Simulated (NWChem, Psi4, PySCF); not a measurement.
# The cost of calculations on C2H2FS

C2H2FS (SMILES FC=C[S-]) has 6 atoms, and is taken here with a charge of −1 and with spin multiplicity 1. A run at the MP3/def2-SVPD level (106 basis functions) took 11 s in Psi4, on 1 thread of an Intel Xeon 6975P-C (Granite Rapids).

Neighbour distances: C–S 1.70 Å, C–F 1.39 Å, C–C 1.33 Å, C–H 1.08 to 1.09 Å. Single points, computed with Psi4 1.11. Settings: def2-SVPD (106 functions).

| Method | Energy (hartree) | Correlation energy (hartree) | HOMO–LUMO gap (eV) | Wall time | Hardware | Notes |
| --- | --- | --- | --- | --- | --- | --- |
| r²SCAN | −575.10475 | – | 3.93 | 80 s | 1 thread, Intel Xeon Platinum 8259CL (Cascade Lake) |  |
| B3LYP | −575.24300 | – | 4.66 | 28 s | 1 thread, Intel Xeon Platinum 8259CL (Cascade Lake) |  |
| PBE0 | −574.89452 | – | 5.10 | 29 s | 1 thread, Intel Xeon Platinum 8259CL (Cascade Lake) |  |
| DSD-PBEP86 | −574.57445 | – | – | 12 s | 1 thread, Intel Xeon 6975P-C (Granite Rapids) | 8 frozen orbitals; density fitting for correlation |
| MP3 | −574.24510 | −0.63721 | – | 11 s | 1 thread, Intel Xeon 6975P-C (Granite Rapids) | 8 frozen orbitals |

No ratio to r²SCAN is drawn for the higher levels, since the runs differ in hardware or settings. The highest filled level lies above zero in at least one run, where the extra charge is then held only by the finite basis.

Neighbour distances: C–S 1.70 Å, C–F 1.39 Å, C–C 1.33 Å, C–H 1.08 to 1.09 Å. NMR calculations, computed with PySCF 2.14.0 (with in-house routines). Settings: pcSseg-1 (85 functions); density fitting. Each one ran with 1 thread of an Arm Neoverse V1.

| Method | Mean C shielding (ppm) | Mean H shielding (ppm) | HOMO–LUMO gap (eV) | Notes |
| --- | --- | --- | --- | --- |
| B97-D | 44.9 | 24.77 | 3.74 |  |
| PBE0 | 43.2 | 24.64 | 5.65 | also field gradients and fields on a grid |

Neighbour distances: C–S 1.70 Å, C–F 1.39 Å, C–C 1.33 Å, C–H 1.08 to 1.09 Å. Single points, run with NWChem 7.3.0. Each one ran with 1 thread of an Intel Xeon Platinum 8488C (Sapphire Rapids).

| Method | Basis | Energy (hartree) | HOMO–LUMO gap (eV) | Notes |
| --- | --- | --- | --- | --- |
| B3LYP | 6-31G* (68 functions) | −575.44296 | 5.47 | Cartesian functions; also forces |
| B2PLYP | 6-31+G* (80 functions) | −575.14168 | – | 8 frozen orbitals |

The highest filled level lies above zero in at least one run, where the extra charge is then held only by the finite basis.

The MP3/def2-SVPD run was launched with `python run_ase.py`.

Times are wall-clock times, each measured once on a shared host, where other jobs can slow it. The results hold for the settings shown, and need not be converged.
